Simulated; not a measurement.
What HF and r²SCAN cost for Si3H3F2

Si3H3F2 (SMILES F[SiH2][Si](F)=[SiH+]) has 8 atoms, and is taken here with a charge of +1 and with spin multiplicity 1. A run at the r²SCAN-D4/def2-SVP level (97 basis functions) finished in 5.4 s, on 1 thread of an AMD EPYC (Zen 3).

Neighbour distances: Si–Si 2.33 to 2.39 Å, Si–F 1.61 Å, Si–H 1.46 to 1.51 Å. Single points, run with an electronic-structure code. Each run used 1 thread of an AMD EPYC (Zen 3).

Method     Basis                    Energy (hartree)  HOMO–LUMO gap (eV)  Wall time  Notes
r²SCAN-D4  def2-SVP (97 functions)  −1069.08435       1.94                5.4 s      no search from other starts
HF         STO-3G (40 functions)    −1054.42501       –                   0.83 s

No ratio is drawn from the two times, since the runs differ in settings.

The r²SCAN-D4/def2-SVP run was launched with:
    dft run input.yaml --threads 1 --pin off --max-ram 2610MiB --events-out events.jsonl --progress --plain --runs-dir runs

Each time is the wall time of a single run on a shared host, where other jobs can slow it. The times of the program are those of a development build of December 2026. Unless noted, its times include a search for a lower state from other starts. Results belong to these settings; their convergence is not shown here.
